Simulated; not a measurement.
Si2PH3: results and run times by method

Si2PH3 (SMILES [Si]1#[PH][SiH2]1) has 6 atoms, and is taken here as neutral and with spin multiplicity 1. A run at the CCSD(T)/def2-TZVP level (129 basis functions) finished in 23 s, on 1 thread of an Intel Xeon at 2.5 GHz (Skylake/Cascade Lake). Every run below took under a minute.

Neighbour distances: Si–P 2.27 to 2.29 Å, Si–Si 2.34 Å, P–H 1.39 Å, Si–H 1.47 Å. Single points, computed with an electronic-structure code. Hardware for each run: 1 thread of an Intel Xeon at 2.5 GHz (Skylake/Cascade Lake).

Method     Basis                    Energy (hartree)  Wall time  Notes
r²SCAN-D4  def2-SVP (69 functions)  −921.70776        4.2 s      no search from other starts
HF         STO-3G (30 functions)    −909.76983        1.0 s

No cost ratio is given, since the runs differ in settings. A busy host probably lengthened the run of r²SCAN-D4/def2-SVP.

Another geometry was used too. Neighbour distances: Si–P 2.23 to 2.25 Å, Si–Si 2.36 Å, P–H 1.42 Å, Si–H 1.49 Å. Single point, run with an electronic-structure code. Settings: def2-TZVP (129 functions). CCSD(T) (15 frozen orbitals) took 23 s on 1 thread of an Intel Xeon at 2.5 GHz (Skylake/Cascade Lake). Result: energy −920.73802 hartree, correlation energy −0.42825 hartree.

The CCSD(T)/def2-TZVP run was launched with:
    dft run input.yaml --threads 1 --pin off --max-ram 2610MiB --events-out events.jsonl --progress --plain --runs-dir runs

Each time is the wall time of a single run on a shared host, where other jobs can slow it. The program was a development build of December 2026, and later builds may differ in speed. Unless noted, its times include a search for a lower state from other starts. Results belong to these settings; their convergence is not shown here.
